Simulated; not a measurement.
SnGeH2ClF2: results and run times by method

SnGeH2ClF2 has 7 atoms, and is taken here with a charge of +1 and with spin multiplicity 1. A run at the CCSD(T)/def2-SVP level (114 basis functions) took 23 s, on 2 threads of an Arm Neoverse V2.

Neighbour distances include: Sn–Cl 2.95 Å, Sn–F 1.96 to 2.36 Å, Ge–Cl 2.21 Å, Ge–F 1.84 Å. Single points, run with an electronic-structure code. Settings: core potential. Hardware for each run: 2 threads of an Arm Neoverse V2.

Method   Basis                       Energy (hartree)  Correlation energy (hartree)  HOMO–LUMO gap (eV)  Wall time  Notes
PBE0     def2-TZVPD (254 functions)  −2951.77839       –                             6.66                17 s       also forces
MP2      def2-TZVPP (230 functions)  −2949.49823       −1.23624                      –                   8.7 s      20 frozen orbitals
CCSD(T)  def2-SVP (114 functions)    −2948.43726       −0.86008                      –                   23 s       20 frozen orbitals

No ratio to PBE0/def2-TZVPD is drawn for MP2/def2-TZVPP or CCSD(T)/def2-SVP, since the runs differ in settings.

The CCSD(T)/def2-SVP run was launched with:
    dft run input.yaml --threads 2 --pin off --max-ram 4350MiB --events-out events.jsonl --progress --plain --runs-dir runs

Each time is the wall time of a single run on a host shared with other jobs, which makes it rough. The program was a development build of December 2026, and later builds may differ in speed. Unless noted, its times include a search for a lower state from other starts. Results belong to these settings; their convergence is not shown here.
